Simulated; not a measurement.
# How long does PBE0 take for Zn8H22O8?

Zn8H22O8 has 38 atoms, and is taken here with a charge of −1 and with spin multiplicity 2. A run at the PBE0-D4/def2-TZVP level (764 basis functions) finished in 33 s, on one NVIDIA H100 GPU and 2 threads of an AMD EPYC 7R13 (Zen 3).

Neighbour distances: Zn–Zn 2.63 to 2.68 Å, Zn–O 2.01 to 2.32 Å, Zn–H 1.56 to 1.74 Å, O–H 0.97 to 1.04 Å. Single points, computed with an electronic-structure code. Settings: def2-TZVP (764 functions); unrestricted; no search from other starts; density fitting. Each one ran with one NVIDIA H100 GPU and 2 threads of an AMD EPYC 7R13 (Zen 3).

| Method | Energy (hartree) | Wall time | Notes |
| --- | --- | --- | --- |
| PBE-D4 | −14847.94204 | 20 s | started from an earlier run |
| PBE0-D4 | −14848.08731 | 33 s |  |
| r²SCAN0-D4 | −14849.93817 | 33 s | started from an earlier run |

No ratio to PBE-D4 is drawn for PBE0-D4 or r²SCAN0-D4, because of different settings or a start from an earlier run. The highest filled level lies above zero in at least one run, where the extra charge is then held only by the finite basis.

The PBE0-D4 run was launched with `dft run in.yaml --threads 2 --pin off --events-out ev --progress --plain --max-ram 32768MiB --backend cuda --devices 0, --max-vram 18GiB`.

Each time is the wall time of a single run on a shared host, where other jobs can slow it. Other jobs may have used the GPU too. The program was a development build of December 2026, and later builds may differ in speed. Results belong to these settings; their convergence is not shown here.
